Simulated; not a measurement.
# What HF and r²SCAN cost for C4H8B2Si

C4H8B2Si (SMILES BC1=CB([SiH3])C=C1) has 15 atoms, and is taken here as neutral and with spin multiplicity 1. A run at the r²SCAN-D4/def2-SVP level (142 basis functions) took 9.1 s, on 2 threads of an Intel Xeon at 2.5 GHz (Skylake/Cascade Lake).

Neighbour distances include: B–Si 1.96 Å, C–C 1.34 to 1.49 Å, B–C 1.53 to 1.55 Å, Si–H 1.47 Å. Single points, run with an electronic-structure code. Each run used 2 threads of an Intel Xeon at 2.5 GHz (Skylake/Cascade Lake).

| Method | Basis | Energy (hartree) | HOMO–LUMO gap (eV) | Wall time | Notes |
| --- | --- | --- | --- | --- | --- |
| r²SCAN-D4 | def2-SVP (142 functions) | −495.92527 | 1.82 | 9.1 s | no search from other starts |
| HF | STO-3G (47 functions) | −488.53708 | – | 2.2 s |  |

No ratio is drawn from the two times, since the runs differ in settings.

The r²SCAN-D4/def2-SVP run was launched with `dft run input.yaml --threads 2 --pin off --max-ram 5220MiB --events-out events.jsonl --progress --plain --runs-dir runs`.

Each time is the wall time of a single run on a host shared with other jobs, which makes it rough. The times of the program are those of a development build of December 2026. Unless noted, its times include a search for a lower state from other starts. Results belong to these settings; their convergence is not shown here.
